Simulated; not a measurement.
What PBE and PBE0 cost for Pt3Al

Pt3Al has 4 atoms, and is taken here with a charge of −1 and with spin multiplicity 3, which need not be its ground state. A run at the PBE0-D4/def2-TZVPD level (172 basis functions) took 13 s, on 4 threads of an Arm Neoverse V2. Every run below took under a minute.

Neighbour distances: Pt–Pt 2.53 Å, Pt–Al 2.32 to 2.69 Å. Single points, computed with an electronic-structure code. Settings: def2-TZVPD (172 functions); unrestricted; no search from other starts; core potential. Each one ran with 4 threads of an Arm Neoverse V2.

Method     Energy (hartree)  Wall time  Notes
PBE-D4     −600.67204        14 s       started from an earlier run
r²SCAN-D4  −600.77795        19 s       started from an earlier run
PBE0-D4    −600.49418        13 s

No ratio to PBE-D4 is drawn for r²SCAN-D4 or PBE0-D4, because of different settings or a start from an earlier run.

The PBE0-D4 run was launched with:
    dft run in.yaml --threads 4 --pin off --events-out ev --progress --plain --max-ram 3916MiB

Each time is the wall time of a single run on a host shared with other jobs, which makes it rough. The times of the program are those of a development build of December 2026. Results belong to these settings; their convergence is not shown here.
